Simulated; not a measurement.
What LDA and CCSD(T) cost for ZnSiH3Cl

ZnSiH3Cl (SMILES Cl[SiH2][ZnH]) has 6 atoms, and is taken here as neutral and with spin multiplicity 1. A run at the CCSD(T)/def2-TZVPP level (190 basis functions) needed 40 s, on 2 threads of an AMD EPYC 7B13 (Zen 3). Every run below took under a minute.

Neighbour distances: Zn–Si 2.39 Å, Si–Cl 2.08 Å, Zn–H 1.55 Å, Si–H 1.49 Å. Single points, run with an electronic-structure code. Each one ran with 2 threads of an AMD EPYC 7B13 (Zen 3).

Method      Basis                       Energy (hartree)  Correlation energy (hartree)  HOMO–LUMO gap (eV)  Dipole (D)  Wall time  Notes
LDA         def2-TZVPP (190 functions)  −2525.37813       –                             3.92                –           1.1 s
revPBE-D4   def2-TZVPP (190 functions)  −2530.69502       –                             4.10                –           1.8 s
B97M-V      def2-TZVPP (190 functions)  −2530.39937       –                             4.43                –           7.0 s
r²SCAN-D4   def2-TZVPP (190 functions)  −2530.87450       –                             4.56                1.58        4.3 s      also forces
HSE06-D4    def2-TZVPP (190 functions)  −2530.40874       –                             5.10                –           3.2 s
PBE0-D4     def2-TZVPP (190 functions)  −2530.42531       –                             5.85                –           2.6 s
r²SCAN0-D4  def2-TZVPP (190 functions)  −2530.82933       –                             6.17                –           4.7 s
PBE-QIDH    def2-TZVPP (190 functions)  −2530.00415       –                             –                   –           4.6 s      19 frozen orbitals
MP2         def2-QZVPP (330 functions)  −2528.98905       −0.89001                      –                   –           12 s       19 frozen orbitals
RPA@PBE     def2-TZVPP (190 functions)  −2529.18200       −1.21259                      –                   –           3.6 s      19 frozen orbitals
CCSD(T)     def2-TZVPP (190 functions)  −2528.88099       −0.84482                      –                   –           40 s       19 frozen orbitals

At the same numerical settings on the same kind of machine, PBE-QIDH/def2-TZVPP took about 4.0 times as long as LDA/def2-TZVPP, RPA@PBE/def2-TZVPP about 3.1 times and CCSD(T)/def2-TZVPP about 34 times. No ratio to LDA/def2-TZVPP is drawn for r²SCAN-D4/def2-TZVPP or MP2/def2-QZVPP, since the runs differ in settings.

The CCSD(T)/def2-TZVPP run was launched with:
    dft run in.yaml --threads 2 --pin off --events-out ev --progress --plain --max-ram 4352MiB

Times are wall-clock times, each measured once on a host shared with other jobs, which makes it rough. The times of the program are those of a development build of December 2026. Unless noted, its times include a search for a lower state from other starts. Results belong to these settings; their convergence is not shown here.
